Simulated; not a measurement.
# How long does CCSD(T) take for TiSiH3O4I3?

TiSiH3O4I3 has 12 atoms, and is taken here as neutral and with spin multiplicity 1. A run at the CCSD(T)/def2-TZVPP level finished in 65 s, on one NVIDIA H100 GPU and 4 threads of an AMD EPYC 7R13 (Zen 3). Every run below took under five minutes.

Neighbour distances include: Si–I 2.43 to 2.46 Å, Ti–Si 3.29 Å, Ti–O 1.77 to 1.84 Å, Si–O 1.62 Å. Single points, run with an electronic-structure code. Settings: def2-TZVPP; core potential.

| Method | Energy (hartree) | Dipole (D) | Wall time | Hardware | Notes |
| --- | --- | --- | --- | --- | --- |
| LDA | −2328.82900 | 1.84 | 2.6 s | 8 threads, Intel Xeon 6975P-C (Granite Rapids) | also forces |
| PBE-D4 | −2334.68082 | 1.81 | 3.4 s | 8 threads, Intel Xeon 6975P-C (Granite Rapids) | also forces |
| B97M-V | −2334.93585 | 1.77 | 10 s | 8 threads, Intel Xeon 6975P-C (Granite Rapids) | also forces |
| r²SCAN-D4 | −2335.53354 | 1.87 | 5.6 s | 8 threads, Intel Xeon 6975P-C (Granite Rapids) | also forces |
| B3LYP-D4 | −2335.70786 | 1.83 | 9.5 s | 8 threads, Intel Xeon 6975P-C (Granite Rapids) | also forces |
| PBE0-D4 | −2334.77385 | 1.84 | 9.1 s | 8 threads, Intel Xeon 6975P-C (Granite Rapids) | also forces |
| ωB97M-V | −2335.14765 | 1.90 | 17 s | 8 threads, Intel Xeon 6975P-C (Granite Rapids) | also forces |
| PBE-QIDH | −2334.06184 | – | 12 s | 8 threads, Intel Xeon 6975P-C (Granite Rapids) |  |
| MP2 | −2332.06779 | – | 10 s | 8 threads, Intel Xeon 6975P-C (Granite Rapids) |  |
| CCSD(T) | −2332.07410 | – | 65 s | 1 × NVIDIA H100 + 4 threads, AMD EPYC 7R13 (Zen 3) |  |

With matching settings and hardware, r²SCAN-D4 took about 1.7 times as long as PBE-D4, and ωB97M-V about 5.0 times. No ratio to PBE-D4 is drawn for PBE-QIDH, MP2 or CCSD(T), since the runs differ in hardware or settings.

The MP2 run was launched with `dft run input.yaml --threads 8 --pin off --max-ram 18432MiB --backend cpu --events-out ev --progress --plain --runs-dir out`.

Each time is the wall time of a single run on a shared host, where other jobs can slow it. Other jobs may have used the GPU too. The times of the program are those of a development build of December 2026. Unless noted, its times include a search for a lower state from other starts. The results hold for the settings shown, and need not be converged.
